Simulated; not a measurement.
# The cost of calculations on Na2Zn2O3

The system is a crystal of composition Na2Zn2O3. A run at the HSE06 level (14 atoms, 4×2×4 k mesh) took 3.3 min, on 4 threads of an Intel Xeon Platinum 8488C (Sapphire Rapids). Every run below took under five minutes.

Cell: 14 atoms, space group P2_1/c, edges of 5.781, 5.877 and 5.926 Å, angles of 90°, 118.1° and 90°, 12.68 Å³ per atom. Single points with forces, stress, DOS, Bader charges, populations and fields on a grid, computed with an electronic-structure code. Settings: no spin polarisation. Hardware for each run: 4 threads of an Intel Xeon Platinum 8488C (Sapphire Rapids).

| Method | Basis | k mesh | Gap (eV) | Pressure (GPa) | Largest force (eV/Å) | Wall time | Notes |
| --- | --- | --- | --- | --- | --- | --- | --- |
| r²SCAN | PAW (an earlier set), 500 eV | 4×4×4 | 1.57 | 0.0 | 0.009 | 62 s | also bands on a path |
| HSE06 | PAW (an earlier set), 420 eV | 4×2×4 | 2.72 | 1.0 | 0.041 | 3.3 min | also bands on a path |
| PBE0 | PAW (an earlier set), 420 eV | 4×2×4 | 3.42 | 0.9 | 0.040 | 1.7 min |  |

No ratio to r²SCAN is drawn for HSE06 or PBE0, since the runs differ in settings.

Starting cell: 14 atoms, space group P2_1/c, edges of 5.820, 5.952 and 5.887 Å, angles of 90°, 117.6° and 90°, 12.91 Å³ per atom. Relaxation of cell and atoms, run with an electronic-structure code. Settings: plane waves to 500 eV with PAW (an earlier set); a 2×2×2 k mesh; no spin polarisation. r²SCAN took 32 s on 4 threads of an Intel Xeon Platinum 8488C (Sapphire Rapids). Result: relaxed volume 12.68 Å³/atom, gap 1.56 eV.

The HSE06 run was launched with `dft run input.yaml --threads 4 --pin off --max-ram 10240MiB --backend cpu --events-out ev --progress --plain --runs-dir out`.

Each time is the wall time of a single run on a host shared with other jobs, which makes it rough. The times of the program are those of a development build of December 2026. Gaps are read on the k mesh, which can miss the band edges. Results belong to these settings; their convergence is not shown here.
